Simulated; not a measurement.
# How long does PBE-QIDH take for C3H9CuFP?

C3H9CuFP (SMILES C[P+](C)(C)[Cu-][F]) has 15 atoms, and is taken here as neutral and with spin multiplicity 3, which need not be its ground state. A run at the PBE-QIDH/def2-mTZVP level (158 basis functions) needed 22 s, on 2 threads of an AMD EPYC 7R13 (Zen 3). Every run below took under a minute.

Neighbour distances: Cu–P 2.14 Å, Cu–F 1.77 Å, C–P 1.82 Å, C–H 1.09 Å. Single points, computed with an electronic-structure code. Settings: unrestricted.

| Method | Basis | Energy (hartree) | Dipole (D) | Wall time | Hardware | Notes |
| --- | --- | --- | --- | --- | --- | --- |
| wPBEh | x2c-TZVPPall (356 functions) | −2216.14290 | 6.06 | 17 s | 1 × NVIDIA H100 + 2 threads, AMD EPYC 7R13 (Zen 3) | also forces |
| PBE-QIDH | def2-mTZVP (158 functions) | −2212.70712 | – | 22 s | 2 threads, AMD EPYC 7R13 (Zen 3) | 14 frozen orbitals; no search from other starts; density fitting; scalar-relativistic |

No ratio is drawn from the two times, since the runs differ in hardware and settings.

The PBE-QIDH/def2-mTZVP run was launched with `dft run in.yaml --threads 2 --pin off --events-out ev --progress --plain --max-ram 20480MiB --backend cpu`.

Each time is the wall time of a single run on a host shared with other jobs, which makes it rough. Other jobs may have used the GPU too. The program was a development build of December 2026, and later builds may differ in speed. Unless noted, its times include a search for a lower state from other starts. Results belong to these settings; their convergence is not shown here.
